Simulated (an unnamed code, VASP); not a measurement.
The cost of calculations on LaB2Sb3

The system is a crystal of composition LaB2Sb3. A relaxation of cell and atoms at the r²SCAN+rVV10 level (6 atoms, 12×12×2 k mesh) finished in 67 min in VASP, with 1 MPI rank on an AMD EPYC (Zen 5).

Starting cell: 6 atoms, space group P3m1, edges of 3.643, 3.643 and 11.907 Å, angles of 90°, 90° and 120°, 22.81 Å³ per atom. Relaxation of cell and atoms, run with VASP 6.6.1. Settings: plane waves to 550 eV with PAW (B, La, Sb); a 12×12×2 k mesh; no spin polarisation. r²SCAN+rVV10 took 67 min with 1 MPI rank on an AMD EPYC (Zen 5). Result: relaxed volume 23.38 Å³/atom, no gap.

The time of r²SCAN+rVV10 includes a first relaxation with PBE, which took 9.8 min.

Starting cell: 6 atoms, space group P3m1, edges of 4.193, 4.193 and 10.189 Å, angles of 90°, 90° and 120°, 25.85 Å³ per atom. Relaxation of cell and atoms, run with the unnamed code. Settings: plane waves to 420 eV with PAW; a 6×6×2 k mesh; no spin polarisation; PBEsol. Result: relaxed volume 22.81 Å³/atom, no gap.

Each step of the r²SCAN+rVV10 run was launched with:
    mpirun -np 1 vasp_std > vasp.out

Times are wall-clock times, each measured once on a shared host, where other jobs can slow it. Results belong to these settings; their convergence is not shown here.
